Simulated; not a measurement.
How long does CCSD(T) take for C2H6N?

C2H6N (SMILES C#C.[NH4+]) has 9 atoms, and is taken here with a charge of +1 and with spin multiplicity 1. A run at the CCSD(T)/def2-TZVPPD level (213 basis functions) took 54 s, on 2 threads of an Arm Neoverse V1.

Neighbour distances: C–C 1.20 Å, N–H 1.02 to 1.05 Å, C–H 1.07 Å. No bond of normal length joins NH4 and C2H2, which come within 2.14 Å. Single points, computed with an electronic-structure code. Each one ran with 2 threads of an Arm Neoverse V1.

Method     Basis                        Energy (hartree)  Correlation energy (hartree)  HOMO–LUMO gap (eV)  Wall time  Notes
PBE-D4     def2-TZVPPD (213 functions)  −134.12361        –                             –                   1.9 s
revPBE-D4  def2-TZVPPD (213 functions)  −134.27465        –                             –                   2.0 s
B97M-V     def2-TZVPPD (213 functions)  −134.28900        –                             –                   7.5 s
r²SCAN-D4  def2-TZVPPD (213 functions)  −134.21612        –                             –                   3.5 s
HF         STO-3G (21 functions)        −131.73588        –                             –                   0.10 s
B3LYP-D4   def2-TZVPPD (213 functions)  −134.31446        –                             –                   2.8 s
PBE0-D4    def2-TZVPPD (213 functions)  −134.13529        –                             7.90                2.6 s
ωB97M-V    def2-TZVPPD (213 functions)  −134.23078        –                             –                   8.1 s
B2PLYP     def2-TZVPPD (213 functions)  −134.18581        –                             –                   5.5 s      3 frozen orbitals
MP2        def2-QZVPPD (387 functions)  −134.01420        −0.57740                      –                   20 s       3 frozen orbitals
CCSD(T)    def2-TZVPPD (213 functions)  −134.02451        −0.59363                      –                   54 s       3 frozen orbitals

On like hardware and at like settings, ωB97M-V/def2-TZVPPD took about 4.4 times as long as PBE-D4/def2-TZVPPD, B2PLYP/def2-TZVPPD about 3.0 times and CCSD(T)/def2-TZVPPD about 29 times. No ratio to PBE-D4/def2-TZVPPD is drawn for MP2/def2-QZVPPD, since the runs differ in settings.

The CCSD(T)/def2-TZVPPD run was launched with:
    dft run in.yaml --threads 2 --pin off --events-out ev --progress --plain --max-ram 5222MiB

Times are wall-clock times, each measured once on a shared host, where other jobs can slow it. The program was a development build of December 2026, and later builds may differ in speed. Unless noted, its times include a search for a lower state from other starts. Results belong to these settings; their convergence is not shown here.
